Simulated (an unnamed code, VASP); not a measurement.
# PdAg2S2 at 2 levels of theory: results, times and hardware

The system is a crystal of composition PdAg2S2. A run at the r²SCAN level (10 atoms, 8×4×10 k mesh) finished in 2.2 min in the unnamed code, on 1 thread of an Intel Xeon Platinum 8488C (Sapphire Rapids).

Starting cell: 10 atoms, space group Pnnm, edges of 5.512, 10.189 and 3.468 Å, angles of 90°, 19.48 Å³ per atom. Relaxation of cell and atoms, computed with VASP 6.6.1. Settings: plane waves to 500 eV with PAW (Ag, Pd, S); a 6×4×8 k mesh; no spin polarisation; PBE. Result: relaxed volume 19.41 Å³/atom, gap 0.30 eV.

Another cell: 10 atoms, space group Pnnm, edges of 5.204, 10.702 and 3.492 Å, angles of 90°, 19.45 Å³ per atom. Single point with forces and stress, computed with the unnamed code. Settings: plane waves to 500 eV with PAW; an 8×4×10 k mesh; no spin polarisation. r²SCAN took 2.2 min on 1 thread of an Intel Xeon Platinum 8488C (Sapphire Rapids). Result: gap 0.58 eV, pressure −1.7 GPa, largest force 0.098 eV/Å.

The r²SCAN run was launched with `dft run input.yaml --threads 1 --pin off --max-ram 2560MiB --backend cpu --events-out ev --progress --plain --runs-dir out`.

Each time is the wall time of a single run on a shared host, where other jobs can slow it. The times of the unnamed code are those of a development build of December 2026. Gaps are read on the k mesh, which can miss the band edges. Results belong to these settings; their convergence is not shown here.
